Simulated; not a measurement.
What PBE and PBE0 cost for C2H4BClO

C2H4BClO (SMILES ClC1CBO1) has 9 atoms, and is taken here as neutral and with spin multiplicity 1. A geometry optimisation at the PBE0-D4/def2-TZVP level (185 basis functions) finished in 35 s, on 2 threads of an Arm Neoverse V2.

Neighbour distances at the start include: C–Cl 1.79 Å, C–O 1.45 Å, B–O 1.38 Å, C–C 1.54 Å. Geometry optimisation, computed with an electronic-structure code. Settings: def2-TZVP (185 functions). PBE0-D4 took 35 s on 2 threads of an Arm Neoverse V2. Result: energy −638.63354 hartree, dipole 2.16 D.

Neighbour distances at the start include: C–Cl 1.79 Å, C–O 1.41 Å, B–O 1.57 Å, C–C 1.45 Å. Geometry optimisation, run with an electronic-structure code. Settings: def2-SVP (94 functions). PBE-D4 took 15 s on 2 threads of an Arm Neoverse V2. Result: energy −638.22143 hartree, dipole 1.92 D.

The PBE0-D4/def2-TZVP run was launched with:
    dft run in.yaml --threads 2 --pin off --events-out ev --progress --plain --max-ram 4352MiB

Times are wall-clock times, each measured once on a shared host, where other jobs can slow it. The times of the program are those of a development build of December 2026. Unless noted, its times include a search for a lower state from other starts. The results hold for the settings shown, and need not be converged.
